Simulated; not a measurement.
# How long does B3LYP take for C3H7BO?

C3H7BO (SMILES BC=CCO) has 12 atoms, and is taken here as neutral and with spin multiplicity 1. A geometry optimisation at the B3LYP-D4/6-31G level (59 basis functions) finished in 90 s, on 1 thread of an Arm Neoverse V2. Every run below took under five minutes.

Neighbour distances at the start include: C–O 1.47 Å, C–C 1.32 to 1.51 Å, B–C 1.54 Å, O–H 0.97 Å. Geometry optimisations, computed with an electronic-structure code.

| Method | Basis | Energy (hartree) | Dipole (D) | Wall time | Hardware | Notes |
| --- | --- | --- | --- | --- | --- | --- |
| PBE-D4 | STO-3G (32 functions) | −215.48136 | 1.37 | 39 s | 1 thread, Intel Xeon Platinum 8275CL (Skylake/Cascade Lake) |  |
| B3LYP-D4 | 6-31G (59 functions) | −218.50732 | 1.21 | 90 s | 1 thread, Arm Neoverse V2 | unrestricted |

No ratio is drawn from the two times, since the runs differ in hardware and settings.

The B3LYP-D4/6-31G run was launched with `dft run input.yaml --threads 1 --pin off --max-ram 2048MiB --backend cpu --events-out ev --progress --plain --runs-dir out`.

Each time is the wall time of a single run on a host shared with other jobs, which makes it rough. The program was a development build of December 2026, and later builds may differ in speed. Unless noted, its times include a search for a lower state from other starts. Results belong to these settings; their convergence is not shown here.
